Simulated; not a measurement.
# GaGeNH3: results and run times by method

GaGeNH3 (SMILES [NH2+]=[Ge-][GaH]) has 6 atoms, and is taken here as neutral and with spin multiplicity 2. A run at the r²SCAN-D4/def2-SVP level (93 basis functions) needed 2.8 s, on 1 thread of an Intel Xeon 6975P-C (Granite Rapids). Every run below took under ten seconds.

Neighbour distances: Ga–Ge 2.57 Å, Ge–N 1.85 Å, Ga–H 1.86 Å, N–H 1.01 Å. Single points, run with an electronic-structure code. Settings: unrestricted. Each one ran with 1 thread of an Intel Xeon 6975P-C (Granite Rapids).
- r²SCAN-D4 (def2-SVP, 93 functions; no search from other starts): 2.8 s; energy −4057.76529 hartree
- HF (STO-3G, 44 functions): 9.0 s; energy −4008.13395 hartree

No ratio is drawn from the two times, since the runs differ in settings. ⟨S²⟩ of the unrestricted determinant reaches 1.84, against 0.75 for a pure spin state.

The r²SCAN-D4/def2-SVP run was launched with `dft run input.yaml --threads 1 --pin off --max-ram 2610MiB --events-out events.jsonl --progress --plain --runs-dir runs`.

Times are wall-clock times, each measured once on a shared host, where other jobs can slow it. The program was a development build of December 2026, and later builds may differ in speed. Unless noted, its times include a search for a lower state from other starts. The results hold for the settings shown, and need not be converged.
